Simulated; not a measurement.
# The cost of calculations on C5H5NO3

C5H5NO3 (SMILES COC(=O)c1cocn1) has 14 atoms, and is taken here as neutral and with spin multiplicity 1. A run at the CCSD(T)/def2-SVP level (151 basis functions) finished in 53 s, on 4 threads of an Arm Neoverse V1. Every run below took under a minute.

Neighbour distances: C–O 1.21 to 1.43 Å, C–N 1.29 to 1.39 Å, C–C 1.37 to 1.48 Å, C–H 1.09 to 1.10 Å. Single points, computed with an electronic-structure code. Hardware for each run: 4 threads of an Arm Neoverse V1.

| Method | Basis | Energy (hartree) | Correlation energy (hartree) | Wall time | Notes |
| --- | --- | --- | --- | --- | --- |
| MP2 | def2-TZVPP (349 functions) | −473.13683 | −1.67549 | 11 s | 9 frozen orbitals |
| CCSD(T) | def2-SVP (151 functions) | −472.35024 | −1.43932 | 53 s | 9 frozen orbitals |

No ratio is drawn from the two times, since the runs differ in settings.

Another geometry was used too. Neighbour distances: C–O 1.21 to 1.42 Å, C–N 1.29 to 1.37 Å, C–C 1.37 to 1.47 Å, C–H 1.07 to 1.09 Å. Single point, run with an electronic-structure code. Settings: def2-SVP (151 functions); no search from other starts. r²SCAN-D4 took 2.0 s on 4 threads of an Arm Neoverse V1. Result: energy −473.35152 hartree.

The CCSD(T)/def2-SVP run was launched with `dft run input.yaml --threads 4 --pin off --max-ram 7830MiB --events-out events.jsonl --progress --plain --runs-dir runs`.

Times are wall-clock times, each measured once on a shared host, where other jobs can slow it. The program was a development build of December 2026, and later builds may differ in speed. Unless noted, its times include a search for a lower state from other starts. The results hold for the settings shown, and need not be converged.
